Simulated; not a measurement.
The cost of calculations on LuCuSe2

The system is a periodic cell of composition LuCuSe2. A relaxation of the atoms at the r²SCAN level (32 atoms, 2×2×2 k mesh) needed 4.2 min, on 8 threads of an Arm Neoverse V2. Every run below took under five minutes.

Starting cell: 32 atoms, space group P1, edges of 8.033, 8.033 and 12.726 Å, angles of 90°, 90° and 120°, 22.22 Å³ per atom. Relaxation of the atoms, computed with an electronic-structure code. Settings: plane waves to 500 eV with PAW; a 2×2×2 k mesh; no spin polarisation. r²SCAN took 4.2 min on 8 threads of an Arm Neoverse V2. Result: gap 1.43 eV.

Starting cell: 32 atoms, space group P1, edges of 7.971, 7.971 and 12.674 Å, angles of 90°, 90° and 120°, 21.79 Å³ per atom. Relaxation of the atoms, computed with an electronic-structure code. Settings: plane waves to 420 eV with PAW; a 2×2×2 k mesh; no spin polarisation. PBEsol+U (U = 4 eV on Cu) took 87 s on 8 threads of an Intel Xeon 6975P-C (Granite Rapids). Result: gap 1.29 eV.

The r²SCAN run was launched with:
    dft run input.yaml --threads 8 --pin off --max-ram 16384MiB --backend cpu --events-out ev --progress --plain --runs-dir out

Each time is the wall time of a single run on a shared host, where other jobs can slow it. The times of the program are those of a development build of December 2026. Gaps are read on the k mesh, which can miss the band edges. The results hold for the settings shown, and need not be converged.
